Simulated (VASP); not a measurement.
# What PBE and r²SCAN cost for LiBa6Nb2IrO12Cl2

The system is a periodic cell of composition LiBa6Nb2IrO12Cl2. A run at the r²SCAN level (24 atoms, 5×5×2 k mesh) finished in 9.3 min in VASP, on one NVIDIA H100 GPU and 2 MPI ranks on an AMD EPYC 7R13 (Zen 3).

Cell: 24 atoms, space group Cm, edges of 6.176, 6.176 and 15.254 Å, angles of 92.6°, 92.6° and 56.5°, 20.19 Å³ per atom. Single points with forces, stress and field gradients, computed with VASP 6.6.1. Settings: plane waves to 520 eV with PAW (Ba_sv, Cl, Ir, Li_sv, Nb_sv, O); a 5×5×2 k mesh; no spin polarisation.

| Method | Gap (eV) | Largest force (eV/Å) | Wall time | Hardware |
| --- | --- | --- | --- | --- |
| PBE | 1.62 | 0.617 | 41 min | 1 MPI rank, Intel Xeon |
| PBEsol | 1.57 | 0.789 | 48 min | 1 MPI rank, Intel Xeon |
| r²SCAN | 1.98 | 0.905 | 9.3 min | 1 × NVIDIA H100 + 2 MPI ranks, AMD EPYC 7R13 (Zen 3) |

No ratio to PBE is drawn for r²SCAN, since the runs differ in hardware and settings. The gap is 0.36 eV wider with r²SCAN than with PBE. The forces show that the atoms are well away from equilibrium. The time of r²SCAN includes a first step with PBE, which took 3.4 min. A busy host probably lengthened the run of r²SCAN.

Each step of the r²SCAN run was launched with `mpirun -np 2 vasp_std > vasp.out`.

Times are wall-clock times, each measured once on a shared host, where other jobs can slow it. Other jobs may have used the GPU too. Gaps are read on the k mesh, which can miss the band edges. The results hold for the settings shown, and need not be converged.
